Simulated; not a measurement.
# CH6NSi: results and run times by method

CH6NSi (SMILES [CH2-]N[SiH3]) has 9 atoms, and is taken here with a charge of −1 and with spin multiplicity 1. A run at the CCSD(T)/def2-TZVPPD level (224 basis functions) took 1.7 min, on 2 threads of an Arm Neoverse V1.

Neighbour distances include: Si–N 1.68 Å, C–N 1.47 Å, Si–H 1.50 to 1.53 Å, N–H 1.01 Å. Single points, run with an electronic-structure code. Settings: def2-TZVPPD (224 functions). Hardware for each run: 2 threads of an Arm Neoverse V1.

| Method | Energy (hartree) | Correlation energy (hartree) | HOMO–LUMO gap (eV) | Wall time | Notes |
| --- | --- | --- | --- | --- | --- |
| PBE-D4 | −385.68437 | – | – | 3.8 s |  |
| r²SCAN-D4 | −385.86993 | – | – | 7.0 s |  |
| B3LYP-D4 | −385.99860 | – | – | 4.6 s |  |
| PBE0-D4 | −385.71875 | – | 2.75 | 4.4 s |  |
| ωB97M-V | −385.87934 | – | – | 15 s |  |
| CCSD(T) | −385.31142 | −0.60436 | – | 1.7 min | 7 frozen orbitals |

With matching settings and hardware, r²SCAN-D4 took about 1.8 times as long as PBE-D4, ωB97M-V about 3.8 times and CCSD(T) about 27 times. The highest filled level lies above zero in at least one run, where the extra charge is then held only by the finite basis.

The CCSD(T) run was launched with `dft run in.yaml --threads 2 --pin off --events-out ev --progress --plain --max-ram 4352MiB`.

Times are wall-clock times, each measured once on a host shared with other jobs, which makes it rough. The times of the program are those of a development build of December 2026. Unless noted, its times include a search for a lower state from other starts. Results belong to these settings; their convergence is not shown here.
